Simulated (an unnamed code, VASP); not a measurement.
# The cost of calculations on Ti2Sn

The system is a crystal of composition Ti2Sn. A run at the HSE06 level (6 atoms, 4×4×4 k mesh) finished in 2.2 min in the unnamed code, on one NVIDIA H100 GPU and 2 threads of an AMD EPYC 7R13 (Zen 3).

Cell: 6 atoms, space group P6_3/mmc, edges of 4.653, 4.653 and 5.700 Å, angles of 90°, 90° and 120°, 17.81 Å³ per atom. Single points with forces and stress, run with the unnamed code. Settings: no spin polarisation.
- PBE (plane waves to 420 eV with PAW; 6×6×4 mesh): 10 s on 1 thread of an Intel Xeon at 2.5 GHz (Skylake/Cascade Lake); gap 0.06 eV, pressure 4.3 GPa
- r²SCAN (plane waves to 500 eV with PAW; 6×6×4 mesh): 14 s on 1 thread of an Arm Neoverse V2; no gap, pressure 2.7 GPa
- HSE06 (plane waves to 420 eV with PAW; 4×4×4 mesh; also bands on a path): 2.2 min on one NVIDIA H100 GPU and 2 threads of an AMD EPYC 7R13 (Zen 3); no gap, pressure 1.2 GPa

No ratio to PBE is drawn for r²SCAN or HSE06, since the runs differ in hardware and settings.

The starting cell is the same as above. Relaxations of cell and atoms, run with VASP 6.6.1. Settings: an 8×8×6 k mesh; no spin polarisation.
- PBE (plane waves to 520 eV with PAW (Sn_d, Ti_sv)): relaxed volume 18.40 Å³/atom, no gap
- r²SCAN (plane waves to 550 eV with PAW (Sn_d, Ti_sv)): relaxed volume 18.23 Å³/atom, no gap

r²SCAN includes a first relaxation with PBE.

Each step of the r²SCAN (VASP) run was launched with `mpirun -np 4 vasp_std > vasp.out`.

Times are wall-clock times, each measured once on a host shared with other jobs, which makes it rough. Other jobs may have used the GPU too. The unnamed code was a development build of December 2026, and later builds may differ in speed. Gaps are read on the k mesh, which can miss the band edges. Results belong to these settings; their convergence is not shown here.
